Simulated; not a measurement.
What PBE and CCSD(T) cost for CH9AsSi2

CH9AsSi2 (SMILES C[SiH2][SiH2][AsH2]) has 13 atoms, and is taken here as neutral and with spin multiplicity 1. A run at the CCSD(T)/def2-TZVPP level (289 basis functions) finished in 5.0 min, on 4 threads of an Arm Neoverse V2.

Neighbour distances include: Si–As 2.37 Å, Si–Si 2.34 Å, Si–C 1.88 Å, As–H 1.52 Å. Single points, run with an electronic-structure code. Each run used 4 threads of an Arm Neoverse V2.

Method     Basis                       Energy (hartree)  Correlation energy (hartree)  HOMO–LUMO gap (eV)  Dipole (D)  Wall time  Notes
PBE-D4     def2-TZVPP (289 functions)  −2857.72806       –                             5.33                0.59        3.1 s      also forces
r²SCAN-D4  def2-TZVPP (289 functions)  −2858.33787       –                             5.85                0.56        5.5 s      also forces
PBE0-D4    def2-TZVPP (289 functions)  −2857.86478       –                             7.16                –           4.4 s
ωB97M-V    def2-TZVPP (289 functions)  −2858.20674       –                             10.86               0.56        16 s       also forces
ωB97X-V    def2-TZVPP (289 functions)  −2858.11703       –                             11.30               –           11 s
B2PLYP     def2-TZVPP (289 functions)  −2857.75976       –                             –                   –           8.0 s      20 frozen orbitals
MP2        def2-QZVPP (556 functions)  −2856.30742       −1.02333                      –                   –           33 s       20 frozen orbitals
CCSD(T)    def2-TZVPP (289 functions)  −2856.02213       −0.80300                      –                   –           5.0 min    20 frozen orbitals

With matching settings and hardware, r²SCAN-D4/def2-TZVPP took about 1.8 times as long as PBE-D4/def2-TZVPP, and ωB97M-V/def2-TZVPP about 5.1 times. No ratio to PBE-D4/def2-TZVPP is drawn for the other higher levels, since the runs differ in settings.

The CCSD(T)/def2-TZVPP run was launched with:
    dft run in.yaml --threads 4 --pin off --events-out ev --progress --plain --max-ram 10444MiB

Each time is the wall time of a single run on a shared host, where other jobs can slow it. The times of the program are those of a development build of December 2026. Unless noted, its times include a search for a lower state from other starts. Results belong to these settings; their convergence is not shown here.
